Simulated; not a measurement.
GaAlNH5: results and run times by method

GaAlNH5 (SMILES [NH2][Ga+][AlH3-]) has 8 atoms, and is taken here as neutral and with spin multiplicity 1. A run at the r²SCAN-D4/def2-SVP level (89 basis functions) needed 0.72 s, on 2 threads of an Intel Xeon 6975P-C (Granite Rapids).

Neighbour distances: Ga–Al 2.68 Å, Ga–N 1.87 Å, Al–H 1.57 Å, N–H 1.02 Å. Single points, computed with an electronic-structure code. Each run used 2 threads of an Intel Xeon 6975P-C (Granite Rapids).

Method     Basis                    Energy (hartree)  HOMO–LUMO gap (eV)  Wall time  Notes
r²SCAN-D4  def2-SVP (89 functions)  −2224.59593       4.15                0.72 s     no search from other starts
HF         STO-3G (37 functions)    −2196.48414       –                   0.20 s

No ratio is drawn from the two times, since the runs differ in settings.

The r²SCAN-D4/def2-SVP run was launched with:
    dft run input.yaml --threads 2 --pin off --max-ram 4350MiB --events-out events.jsonl --progress --plain --runs-dir runs

Each time is the wall time of a single run on a host shared with other jobs, which makes it rough. The times of the program are those of a development build of December 2026. Unless noted, its times include a search for a lower state from other starts. The results hold for the settings shown, and need not be converged.
